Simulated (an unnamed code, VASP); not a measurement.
How long does r²SCAN take for Y7Si14?

The system is a slab of composition Y7Si14. A relaxation of the atoms at the r²SCAN+rVV10 level (21 atoms, 12×8×1 k mesh) took 13 min in the unnamed code, on 4 threads of an AMD EPYC 7R43 (Zen 3).

Starting cell: 21 atoms, edges of 3.969, 7.049 and 26.209 Å, angles of 90°. Relaxation of the atoms, run with the unnamed code. Further output: fields on a grid. Settings: plane waves to 500 eV with PAW (an earlier set); a 12×8×1 k mesh; no spin polarisation. r²SCAN+rVV10 took 13 min on 4 threads of an AMD EPYC 7R43 (Zen 3). Result: no gap.

Another structure of this composition, at the start: 21 atoms, edges of 3.910, 6.944 and 26.027 Å, angles of 90°. Relaxation of the atoms, run with VASP 6.6.1. Settings: plane waves to 450 eV with PAW (Si, Y_sv); a 7×4×1 k mesh; no spin polarisation; LDA. Result: no gap.

The r²SCAN+rVV10 run was launched with:
    dft run input.yaml --threads 4 --pin off --max-ram 12288MiB --backend cpu --events-out ev --progress --plain --runs-dir out

Times are wall-clock times, each measured once on a host shared with other jobs, which makes it rough. The times of the unnamed code are those of a development build of December 2026. The results hold for the settings shown, and need not be converged.
